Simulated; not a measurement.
# Timings for Ta8SiC3: PBEsol and r²SCAN

The system is a crystal of composition Ta8SiC3. A relaxation of cell and atoms at the r²SCAN level (12 atoms, 8×6×6 k mesh) finished in 5.4 min, on 2 threads of an Arm Neoverse V2. Every run below took under ten minutes.

Starting cell: 12 atoms, space group P422, edges of 5.073, 5.686 and 5.686 Å, angles of 90°, 13.66 Å³ per atom. Relaxation of cell and atoms, computed with an electronic-structure code. Settings: plane waves to 500 eV with PAW; an 8×6×6 k mesh; no spin polarisation. r²SCAN took 5.4 min on 2 threads of an Arm Neoverse V2. Result: relaxed volume 13.71 Å³/atom, no gap.

Starting cell: 12 atoms, space group P422, edges of 5.062, 5.648 and 5.648 Å, angles of 90°, 13.46 Å³ per atom. Relaxation of cell and atoms, run with an electronic-structure code. Settings: plane waves to 420 eV with PAW; an 8×6×6 k mesh; no spin polarisation. PBEsol took 3.4 min on 2 threads of an Intel Xeon Platinum 8259CL (Cascade Lake). Result: relaxed volume 13.51 Å³/atom, no gap.

The r²SCAN run was launched with `dft run input.yaml --threads 2 --pin off --max-ram 5120MiB --backend cpu --events-out ev --progress --plain --runs-dir out`.

Times are wall-clock times, each measured once on a host shared with other jobs, which makes it rough. The program was a development build of December 2026, and later builds may differ in speed. Results belong to these settings; their convergence is not shown here.
